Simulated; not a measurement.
# Timings for AgTlTe2: PBE, r²SCAN and more

The system is a crystal of composition AgTlTe2. A relaxation at fixed volume at the r²SCAN-D3(BJ)-ATM level (4 atoms, 8×8×8 k mesh) finished in 54 s, on 4 threads of an Arm Neoverse V1. Every run below took under a minute.

Starting cell: 4 atoms, space group I-4m2, edges of 9.746 Å, angles of 159.2°, 159.2° and 29.6°, 29.23 Å³ per atom. Relaxations at fixed volume, computed with an electronic-structure code. Settings: an 8×8×8 k mesh; no spin polarisation. Each one ran with 4 threads of an Arm Neoverse V1.

| Method | Basis | Gap (eV) | Wall time |
| --- | --- | --- | --- |
| BLYP-D3(BJ) | PAW, 420 eV | none | 23 s |
| PBE-D3(BJ) | PAW, 420 eV | none | 22 s |
| r²SCAN-D3(BJ)-ATM | PAW, 500 eV | none | 54 s |

No ratio to PBE-D3(BJ) is drawn for r²SCAN-D3(BJ)-ATM, since the runs differ in settings.

The r²SCAN-D3(BJ)-ATM run was launched with `dft run input.yaml --threads 4 --pin off --max-ram 8192MiB --backend cpu --events-out ev --progress --plain --runs-dir out`.

Times are wall-clock times, each measured once on a host shared with other jobs, which makes it rough. The times of the program are those of a development build of December 2026. The results hold for the settings shown, and need not be converged.
